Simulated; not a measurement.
# What r²SCAN and PBE0 cost for CHF2OS

CHF2OS (SMILES OC(F)=[S+]F) has 6 atoms, and is taken here with a charge of +1 and with spin multiplicity 3, which need not be its ground state. A run at the PBE0/def2-TZVPD level (212 basis functions) finished in 61 s, on 1 thread of an AMD EPYC 7R43 (Zen 3). Every run below took under five minutes.

Neighbour distances include: S–F 1.59 Å, C–S 1.70 Å, C–F 1.28 Å, C–O 1.26 Å. Single point, computed with an electronic-structure code. Settings: def2-TZVPD (212 functions); unrestricted. PBE0 took 61 s on 1 thread of an AMD EPYC 7R43 (Zen 3). Result: energy −711.02564 hartree.

Another geometry was used too. Neighbour distances include: S–F 1.61 Å, C–S 1.70 Å, C–F 1.30 Å, C–O 1.27 Å. Single point, computed with an electronic-structure code. Settings: def2-SVP (79 functions); unrestricted; no search from other starts. r²SCAN-D4 took 7.8 s on 1 thread of an AMD EPYC 7R43 (Zen 3). Result: energy −710.77812 hartree.

The PBE0/def2-TZVPD run was launched with `dft run input.yaml --threads 1 --pin off --max-ram 2610MiB --events-out events.jsonl --progress --plain --runs-dir runs`.

Each time is the wall time of a single run on a host shared with other jobs, which makes it rough. The program was a development build of December 2026, and later builds may differ in speed. Unless noted, its times include a search for a lower state from other starts. Results belong to these settings; their convergence is not shown here.
